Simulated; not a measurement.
# C2H9AlSi2: results and run times by method

C2H9AlSi2 (SMILES C[SiH2][SiH]1[CH2][AlH]1) has 14 atoms, and is taken here as neutral and with spin multiplicity 1. A run at the CCSD(T)/def2-TZVPP level (314 basis functions) finished in 14 min, on 4 threads of an Arm Neoverse V1.

Neighbour distances include: Si–Si 2.33 Å, Al–Si 2.33 Å, Si–C 1.88 to 1.94 Å, Al–C 1.95 Å. Single points, computed with an electronic-structure code. Each one ran with 4 threads of an Arm Neoverse V1.

| Method | Basis | Energy (hartree) | Correlation energy (hartree) | HOMO–LUMO gap (eV) | Dipole (D) | Wall time | Notes |
| --- | --- | --- | --- | --- | --- | --- | --- |
| PBE-D4 | def2-TZVPP (314 functions) | −902.50946 | – | 2.38 | 0.84 | 3.9 s | also forces |
| r²SCAN-D4 | def2-TZVPP (314 functions) | −902.92585 | – | 2.80 | 0.84 | 7.5 s | also forces |
| B3LYP-D4 | def2-TZVPP (314 functions) | −903.14424 | – | 3.73 | 0.70 | 8.0 s | also forces |
| PBE0-D4 | def2-TZVPP (314 functions) | −902.60543 | – | 4.08 | – | 5.0 s |  |
| ωB97X-V | def2-TZVPP (314 functions) | −902.89879 | – | 8.10 | – | 13 s |  |
| B2PLYP | def2-TZVPP (314 functions) | −902.60830 | – | – | – | 9.0 s | 17 frozen orbitals |
| MP2 | def2-QZVPP (594 functions) | −901.51138 | −0.71957 | – | – | 37 s | 17 frozen orbitals |
| CCSD(T) | def2-TZVPP (314 functions) | −901.53827 | −0.77447 | – | – | 14 min | 17 frozen orbitals |

With matching settings and hardware, r²SCAN-D4/def2-TZVPP took about 1.9 times as long as PBE-D4/def2-TZVPP, and B3LYP-D4/def2-TZVPP about 2.0 times. No ratio to PBE-D4/def2-TZVPP is drawn for the other higher levels, since the runs differ in settings.

The CCSD(T)/def2-TZVPP run was launched with `dft run in.yaml --threads 4 --pin off --events-out ev --progress --plain --max-ram 10444MiB`.

Each time is the wall time of a single run on a host shared with other jobs, which makes it rough. The program was a development build of December 2026, and later builds may differ in speed. Unless noted, its times include a search for a lower state from other starts. The results hold for the settings shown, and need not be converged.
